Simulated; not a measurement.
# How long does HSE06 take for CaSnF6?

The system is a crystal of composition CaSnF6. A run at the HSE06 level (8 atoms, 4×4×4 k mesh) needed 76 s, on 4 threads of an Arm Neoverse V1.

Cell: 8 atoms, space group Fm-3m, edges of 5.959 Å, angles of 60°, 18.70 Å³ per atom. Single points with forces and stress, computed with an electronic-structure code. Settings: no spin polarisation.
- PBE (plane waves to 420 eV with PAW; 6×6×6 mesh; also bands on a path): 4.0 s on 4 threads of an Arm Neoverse V1; gap 5.80 eV, pressure 3.0 GPa, largest force 0.391 eV/Å
- r²SCAN (plane waves to 500 eV with PAW; 4×4×4 mesh): 4.1 s on 2 threads of an Arm Neoverse V2; gap 6.67 eV, pressure 0.0 GPa, largest force 0.001 eV/Å
- HSE06 (plane waves to 420 eV with PAW; 4×4×4 mesh; also bands on a path and fields on a grid): 76 s on 4 threads of an Arm Neoverse V1; gap 8.09 eV, pressure 0.2 GPa, largest force 0.116 eV/Å
- PBE0 (plane waves to 420 eV with PAW; 4×4×4 mesh; also bands on a path): 73 s on 4 threads of an Arm Neoverse V1; gap 8.87 eV, pressure 0.2 GPa, largest force 0.114 eV/Å

No ratio to PBE is drawn for r²SCAN, HSE06 or PBE0, since the runs differ in hardware or settings.

Starting cell: 8 atoms, space group Fm-3m, edges of 5.966 Å, angles of 60°, 18.77 Å³ per atom. Relaxations of cell and atoms, run with an electronic-structure code. Settings: a 6×6×6 k mesh; no spin polarisation. Hardware for each run: 1 thread of a virtual AMD Turin (Zen 5).
- PBE (plane waves to 420 eV with PAW; also fields on a grid): 36 s; relaxed volume 19.37 Å³/atom, gap 5.44 eV
- r²SCAN (plane waves to 500 eV with PAW): 35 s; relaxed volume 18.70 Å³/atom, gap 6.67 eV

No cost ratio is given, since the runs differ in settings.

The HSE06 run was launched with `dft run input.yaml --threads 4 --pin off --max-ram 5529MiB --backend cpu --events-out ev --progress --plain --runs-dir out`.

Times are wall-clock times, each measured once on a shared host, where other jobs can slow it. The times of the program are those of a development build of December 2026. Gaps are read on the k mesh, which can miss the band edges. The results hold for the settings shown, and need not be converged.
